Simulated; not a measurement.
# How long does CCSD(T) take for Ge4H11OCl?

Ge4H11OCl has 17 atoms, and is taken here as neutral and with spin multiplicity 1. A run at the CCSD(T)/def2-TZVPP level (419 basis functions) took 1.8 min, on one NVIDIA H100 GPU and 4 threads of an AMD EPYC 7R13 (Zen 3). Every run below took under five minutes.

Neighbour distances: Ge–Ge 2.42 to 2.79 Å, Ge–O 1.81 Å, Ge–H 1.53 to 1.87 Å, O–H 0.96 Å. No bond of normal length joins Ge4H11O and Cl, which come within 1.84 Å. The geometry comes from a search for a transition state. Single points, computed with an electronic-structure code.

| Method | Basis | Energy (hartree) | Correlation energy (hartree) | HOMO–LUMO gap (eV) | Wall time | Hardware | Notes |
| --- | --- | --- | --- | --- | --- | --- | --- |
| BLYP-D4 | def2-TZVPP (419 functions) | −8850.31616 | – | – | 11 s | 1 × NVIDIA H100 + 4 threads, AMD EPYC 7R13 (Zen 3) |  |
| PBE-D4 | def2-TZVPP (419 functions) | −8848.57302 | – | – | 10 s | 1 × NVIDIA H100 + 4 threads, AMD EPYC 7R13 (Zen 3) |  |
| B97M-V | def2-TZVPP (419 functions) | −8848.41311 | – | – | 17 s | 1 × NVIDIA H100 + 4 threads, AMD EPYC 7R13 (Zen 3) |  |
| r²SCAN-D4 | def2-TZVPP (419 functions) | −8850.00433 | – | – | 12 s | 1 × NVIDIA H100 + 4 threads, AMD EPYC 7R13 (Zen 3) |  |
| HF | STO-3G (97 functions) | −8741.81919 | – | – | 1.0 s | 4 threads, AMD EPYC 7R13 (Zen 3) |  |
| B3LYP-D4 | def2-TZVPP (419 functions) | −8850.33909 | – | – | 13 s | 1 × NVIDIA H100 + 4 threads, AMD EPYC 7R13 (Zen 3) |  |
| PBE0-D4 | def2-TZVPP (419 functions) | −8848.82929 | – | 5.26 | 13 s | 1 × NVIDIA H100 + 4 threads, AMD EPYC 7R13 (Zen 3) |  |
| ωB97M-V | def2-TZVPP (419 functions) | −8849.55062 | – | – | 15 s | 1 × NVIDIA H100 + 4 threads, AMD EPYC 7R13 (Zen 3) |  |
| B2PLYP | def2-TZVPP (419 functions) | −8848.42816 | – | – | 9.0 s | 1 × NVIDIA H100 + 4 threads, AMD EPYC 7R13 (Zen 3) | 42 frozen orbitals |
| MP2 | def2-QZVPP (813 functions) | −8845.05756 | −2.62280 | – | 22 s | 1 × NVIDIA H100 + 4 threads, AMD EPYC 7R13 (Zen 3) | 42 frozen orbitals |
| RPA@PBE | def2-TZVPP (419 functions) | −8844.55069 | −2.45210 | – | 12 s | 1 × NVIDIA H100 + 4 threads, AMD EPYC 7R13 (Zen 3) | 42 frozen orbitals |
| CCSD(T) | def2-TZVPP (419 functions) | −8843.88704 | −1.63705 | – | 1.8 min | 1 × NVIDIA H100 + 4 threads, AMD EPYC 7R13 (Zen 3) | 42 frozen orbitals |

No ratio to PBE-D4/def2-TZVPP is drawn for the higher levels, because of different settings or a GPU on a shared host.

The CCSD(T)/def2-TZVPP run was launched with `dft run in.yaml --threads 4 --pin off --events-out ev --progress --plain --max-ram 66560MiB --backend cuda --devices 0, --max-vram 37GiB`.

Each time is the wall time of a single run on a shared host, where other jobs can slow it. Other jobs may have used the GPU too. The program was a development build of December 2026, and later builds may differ in speed. Unless noted, its times include a search for a lower state from other starts. The results hold for the settings shown, and need not be converged.
